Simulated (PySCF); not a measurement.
# Timings for C5H7F2O: CAM-B3LYP and PBE0

C5H7F2O (SMILES C=C[C+](C)OC(F)F) has 15 atoms, and is taken here with a charge of +1 and with spin multiplicity 1. An NMR calculation at the PBE0/pcSseg-1 level (171 basis functions) took 26 s in PySCF, on 1 thread of an AMD EPYC 7B13 (Zen 3).

Neighbour distances: C–F 1.33 Å, C–O 1.31 to 1.40 Å, C–C 1.34 to 1.45 Å, C–H 1.08 to 1.10 Å. NMR calculation, computed with PySCF 2.14.0 (with in-house routines). Settings: pcSseg-1 (171 functions); density fitting. CAM-B3LYP took 21 s on 1 thread of an Arm Neoverse V2. Result: mean C shielding 40.4 ppm, mean H shielding 25.39 ppm, HOMO–LUMO gap 7.96 eV.

Another geometry was used too. Neighbour distances: C–F 1.33 Å, C–O 1.31 to 1.40 Å, C–C 1.35 to 1.45 Å, C–H 1.08 to 1.10 Å. NMR calculation with field gradients and fields on a grid, computed with PySCF 2.14.0 (with in-house routines). Settings: pcSseg-1 (171 functions); density fitting. PBE0 took 26 s on 1 thread of an AMD EPYC 7B13 (Zen 3). Result: mean C shielding 44.8 ppm, mean H shielding 25.29 ppm, HOMO–LUMO gap 5.48 eV.

Times are wall-clock times, each measured once on a shared host, where other jobs can slow it. Results belong to these settings; their convergence is not shown here.
